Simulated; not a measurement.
# The cost of calculations on AlGeSi

AlGeSi has 3 atoms, and is taken here as neutral and with spin multiplicity 4, which need not be its ground state. A run at the CCSDT(Q)/cc-pVTZ level (111 basis functions) finished in 26 s, on one NVIDIA H100 GPU and 2 threads of an AMD EPYC 7R13 (Zen 3).

Neighbour distances: Ge–Si 2.30 Å, Al–Ge 2.51 Å, Al–Si 2.46 Å. Single points, computed with an electronic-structure code. Settings: cc-pVTZ (111 functions).

| Method | Energy (hartree) | Correlation energy (hartree) | Dipole (D) | Wall time | Hardware | Notes |
| --- | --- | --- | --- | --- | --- | --- |
| PBE | −2608.31128 | – | – | 3.8 s | 1 × NVIDIA H100 + 2 threads, AMD EPYC 7R13 (Zen 3) | unrestricted |
| B97M-V | −2608.37231 | – | – | 6.5 s | 1 × NVIDIA H100 + 2 threads, AMD EPYC 7R13 (Zen 3) | unrestricted |
| r²SCAN | −2608.83914 | – | 0.93 | 3.1 s | 1 × NVIDIA H100 + 2 threads, AMD EPYC 7R13 (Zen 3) | unrestricted; also forces |
| HF | −2606.19965 | – | – | 15 s | 1 thread, AMD EPYC 7R13 (Zen 3) | unrestricted |
| B3LYP | −2608.97594 | – | – | 2.1 s | 1 × NVIDIA H100 + 2 threads, AMD EPYC 7R13 (Zen 3) | unrestricted |
| PBE0 | −2608.40558 | – | 0.86 | 2.0 s | 1 × NVIDIA H100 + 2 threads, AMD EPYC 7R13 (Zen 3) | unrestricted; also forces |
| ωB97M-V | −2608.74320 | – | 0.98 | 4.7 s | 1 × NVIDIA H100 + 2 threads, AMD EPYC 7R13 (Zen 3) | unrestricted; also forces |
| B2PLYP | −2608.24821 | – | – | 2.3 s | 1 × NVIDIA H100 + 2 threads, AMD EPYC 7R13 (Zen 3) | 24 frozen orbitals; unrestricted |
| RPA@PBE | −2606.60514 | −0.44347 | – | 4.8 s | 1 × NVIDIA H100 + 2 threads, AMD EPYC 7R13 (Zen 3) | 24 frozen orbitals; unrestricted |
| CCSD(T) | −2606.47980 | −0.29265 | – | 17 s | 1 × NVIDIA H100 + 2 threads, AMD EPYC 7R13 (Zen 3) | 24 frozen orbitals; restricted open-shell; also forces |
| CCSDT(Q) | −2606.48357 | −0.28461 | – | 26 s | 1 × NVIDIA H100 + 2 threads, AMD EPYC 7R13 (Zen 3) | 24 frozen orbitals; unrestricted |

No ratio to PBE is drawn for the higher levels, because of different settings or searches for a lower state. ⟨S²⟩ of the unrestricted determinant reaches 3.99, against 3.75 for a pure spin state. The T1 diagnostic reaches 0.050, so coupled cluster is less dependable here than usual.

The CCSDT(Q) run was launched with `dft run in.yaml --threads 2 --pin off --events-out ev --progress --plain --max-ram 16896MiB --backend cuda --devices 0, --max-vram 18GiB`.

Times are wall-clock times, each measured once on a shared host, where other jobs can slow it. Other jobs may have used the GPU too. The program was a development build of December 2026, and later builds may differ in speed. Unless noted, its times include a search for a lower state from other starts. Results belong to these settings; their convergence is not shown here.
